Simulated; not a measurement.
# Timings for Si3NH4: HF and r²SCAN

Si3NH4 (SMILES [SiH]=[Si]=N[SiH3]) has 8 atoms, and is taken here as neutral and with spin multiplicity 2. A run at the r²SCAN-D4/def2-SVP level (88 basis functions) took 1.6 s, on 2 threads of an Intel Xeon 6975P-C (Granite Rapids).

Neighbour distances: Si–Si 2.21 Å, Si–N 1.62 to 1.71 Å, Si–H 1.47 to 1.53 Å. Single points, run with an electronic-structure code. Settings: unrestricted. Each one ran with 2 threads of an Intel Xeon 6975P-C (Granite Rapids).
- r²SCAN-D4 (def2-SVP, 88 functions; no search from other starts): 1.6 s; energy −925.13549 hartree
- HF (STO-3G, 36 functions): 0.78 s; energy −912.73385 hartree

No cost ratio is given, since the runs differ in settings. ⟨S²⟩ of the unrestricted determinant reaches 1.15, against 0.75 for a pure spin state.

The r²SCAN-D4/def2-SVP run was launched with `dft run input.yaml --threads 2 --pin off --max-ram 4350MiB --events-out events.jsonl --progress --plain --runs-dir runs`.

Times are wall-clock times, each measured once on a host shared with other jobs, which makes it rough. The times of the program are those of a development build of December 2026. Unless noted, its times include a search for a lower state from other starts. The results hold for the settings shown, and need not be converged.
